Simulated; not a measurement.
# The cost of calculations on Sr31HfO32

The system is a supercell of composition Sr31HfO32. A run at the HSE06 level (64 atoms, 1×1×1 shifted k mesh) needed 32 s, on one NVIDIA GB200 GPU and 8 threads of an Arm Neoverse V2. Every run below took under a minute.

Cell: 64 atoms, edges of 10.245 Å, angles of 90°, 16.80 Å³ per atom. Single point with forces, populations and analysis of states, computed with an electronic-structure code. Settings: plane waves to 420 eV with PAW; a 1×1×1 shifted k mesh; spin-polarised; symmetry off. HSE06 took 32 s on one NVIDIA GB200 GPU and 8 threads of an Arm Neoverse V2. Result: gap 0.30 eV, largest force 0.037 eV/Å, net moment 2.00 μB.

At one k point in this cell, the results of HSE06 may be off.

Starting cell: 64 atoms, edges of 10.245 Å, angles of 90°, 16.80 Å³ per atom. Its atoms' positions may differ from those above. Relaxation of the atoms, run with an electronic-structure code. Further output: populations. Settings: plane waves to 420 eV with PAW; a 1×1×1 shifted k mesh; no spin polarisation; symmetry off. PBEsol took 6.2 s on one NVIDIA GB200 GPU and 8 threads of an Arm Neoverse V2. Result: no gap.

The HSE06 run was launched with `dft run in.yaml --threads 8 --pin off --max-ram 118750MiB --runs-dir r --events-out ev --progress --plain --backend cuda --devices 0, --max-vram 170GiB`.

Times are wall-clock times, each measured once on a host shared with other jobs, which makes it rough. Other jobs may have used the GPU too. The times of the program are those of a development build of December 2026. With spin, its times can include a search for a lower state. Gaps lie between the cell's highest filled and lowest empty level on the k mesh. The 1×1×1 mesh is coarse, and a denser one would cost more. Some runs may not have reached the lowest state. The results hold for the settings shown, and need not be converged.
